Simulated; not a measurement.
# C2H8Be2 at 3 levels of theory: results, times and hardware

C2H8Be2 has 12 atoms, and is taken here as neutral and with spin multiplicity 3, which need not be its ground state. A run at the PBE0-D4/def2-TZVP level (148 basis functions) took 9.0 s, on 2 threads of an Arm Neoverse V1.

Neighbour distances: Be–C 1.69 Å, Be–Be 2.02 Å, C–H 1.10 to 1.11 Å, Be–H 1.49 Å. Single points, computed with an electronic-structure code. Settings: def2-TZVP (148 functions); unrestricted; no search from other starts. Each one ran with 2 threads of an Arm Neoverse V1.

| Method | Energy (hartree) | Wall time | Notes |
| --- | --- | --- | --- |
| PBE-D4 | −110.20981 | 3.5 s | started from an earlier run |
| r²SCAN-D4 | −110.31853 | 13 s | started from an earlier run |
| PBE0-D4 | −110.22485 | 9.0 s |  |

No ratio to PBE-D4 is drawn for r²SCAN-D4 or PBE0-D4, because of different settings or a start from an earlier run.

The PBE0-D4 run was launched with `dft run in.yaml --threads 2 --pin off --events-out ev --progress --plain --max-ram 4352MiB`.

Times are wall-clock times, each measured once on a shared host, where other jobs can slow it. The times of the program are those of a development build of December 2026. The results hold for the settings shown, and need not be converged.
